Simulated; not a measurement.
# Timings for GeN2H7: r²SCAN and PBE0

GeN2H7 (SMILES [NH2][GeH2][NH3+]) has 10 atoms, and is taken here with a charge of +1 and with spin multiplicity 3, which need not be its ground state. A run at the PBE0/def2-TZVPD level (191 basis functions) finished in 2.0 min, on 2 threads of an AMD EPYC (Zen 3). Every run below took under five minutes.

Neighbour distances: Ge–N 1.78 to 2.06 Å, Ge–H 1.52 Å, N–H 1.02 to 1.03 Å. Single point, run with an electronic-structure code. Settings: def2-TZVPD (191 functions); unrestricted. PBE0 took 2.0 min on 2 threads of an AMD EPYC (Zen 3). Result: energy −2189.94027 hartree.

Another geometry was used too. Neighbour distances: Ge–N 1.76 to 2.11 Å, Ge–H 1.49 Å, N–H 1.01 to 1.02 Å. Single point, computed with an electronic-structure code. Settings: def2-SVP (95 functions); unrestricted; no search from other starts. r²SCAN-D4 took 8.4 s on 2 threads of an AMD EPYC (Zen 3). Result: energy −2189.86807 hartree.

The PBE0/def2-TZVPD run was launched with `dft run input.yaml --threads 2 --pin off --max-ram 4350MiB --events-out events.jsonl --progress --plain --runs-dir runs`.

Times are wall-clock times, each measured once on a shared host, where other jobs can slow it. The times of the program are those of a development build of December 2026. Unless noted, its times include a search for a lower state from other starts. Results belong to these settings; their convergence is not shown here.
